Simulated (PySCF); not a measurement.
# What M06-L and B3LYP cost for PrB3H14O

PrB3H14O has 19 atoms, and is taken here as neutral and with spin multiplicity 1. A run at the B3LYP level (159 basis functions) finished in 9.7 s in PySCF, on 4 threads of an Arm Neoverse V2, building on an earlier run. Every run below took under a minute.

Neighbour distances include: Pr–O 2.51 Å, Pr–B 2.56 to 2.58 Å, Pr–H 2.36 to 2.41 Å, O–H 0.97 Å. Single points with forces, run with PySCF 2.14.0. Settings: Pr lcecp-1-SVP with ECP48, B def2-SVP, H def2-SVP, O def2-SVP (159 functions); density fitting; 2 f electrons in the core, outside the multiplicity; started from an earlier run. Hardware for each run: 4 threads of an Arm Neoverse V2.
- M06-L: 18 s; energy −191.04117 hartree, HOMO–LUMO gap 6.07 eV, dipole 5.43 D
- B3LYP: 9.7 s; energy −191.06281 hartree, HOMO–LUMO gap 6.89 eV, dipole 5.56 D

No cost ratio is given, because of a start from an earlier run.

The B3LYP run was launched with `OMP_NUM_THREADS=4 python run.py`.

Times are wall-clock times, each measured once on a host shared with other jobs, which makes it rough. The results hold for the settings shown, and need not be converged.
